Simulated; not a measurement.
The cost of calculations on C2H2Al

C2H2Al (SMILES [C]#[C][AlH2]) has 5 atoms, and is taken here as neutral and with spin multiplicity 2. A run at the CCSD(T)/def2-TZVPP level (132 basis functions) needed 24 s, on 2 threads of an Arm Neoverse V2. Every run below took under a minute.

Neighbour distances: Al–C 1.91 Å, C–C 1.22 Å, Al–H 1.58 Å. Single points, computed with an electronic-structure code. Settings: def2-TZVPP (132 functions); unrestricted. Hardware for each run: 2 threads of an Arm Neoverse V2.

Method     Energy (hartree)  Correlation energy (hartree)  Wall time  Notes
PBE-D4     −319.44495        –                             4.0 s
r²SCAN-D4  −319.61371        –                             7.0 s
B3LYP-D4   −319.71921        –                             6.0 s
PBE0-D4    −319.47132        –                             3.9 s
ωB97M-V    −319.63562        –                             19 s
CCSD(T)    −319.08077        −0.37580                      24 s       7 frozen orbitals

No ratio to PBE-D4 is drawn for the higher levels, because of different settings or searches for a lower state. ⟨S²⟩ of the unrestricted determinant reaches 1.17, against 0.75 for a pure spin state. The T1 diagnostic reaches 0.059, so coupled cluster is less dependable here than usual.

The CCSD(T) run was launched with:
    dft run in.yaml --threads 2 --pin off --events-out ev --progress --plain --max-ram 4352MiB

Times are wall-clock times, each measured once on a shared host, where other jobs can slow it. The program was a development build of December 2026, and later builds may differ in speed. Unless noted, its times include a search for a lower state from other starts. Results belong to these settings; their convergence is not shown here.
